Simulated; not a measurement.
# Zr2S2 at 3 levels of theory: results, times and hardware

Zr2S2 has 4 atoms, and is taken here as neutral and with spin multiplicity 1. A run at the PBE0-D4/def2-TZVP level (154 basis functions) needed 2.8 s, on 4 threads of an Arm Neoverse V2, building on an earlier run. Every run below took under ten seconds.

Neighbour distances: Zr–Zr 2.65 Å, Zr–S 2.40 Å. Single points, computed with an electronic-structure code. Settings: def2-TZVP (154 functions); no search from other starts; core potential; started from an earlier run. Each run used 4 threads of an Arm Neoverse V2.

| Method | Energy (hartree) | HOMO–LUMO gap (eV) | Wall time |
| --- | --- | --- | --- |
| PBE-D4 | −890.31826 | 0.90 | 2.0 s |
| r²SCAN-D4 | −890.60120 | 1.10 | 4.7 s |
| PBE0-D4 | −890.30935 | 2.19 | 2.8 s |

No ratio to PBE-D4 is drawn for r²SCAN-D4 or PBE0-D4, because of a start from an earlier run.

The PBE0-D4 run was launched with `dft run in.yaml --threads 4 --pin off --events-out ev --progress --plain --max-ram 3916MiB`.

Times are wall-clock times, each measured once on a host shared with other jobs, which makes it rough. The times of the program are those of a development build of December 2026. The results hold for the settings shown, and need not be converged.
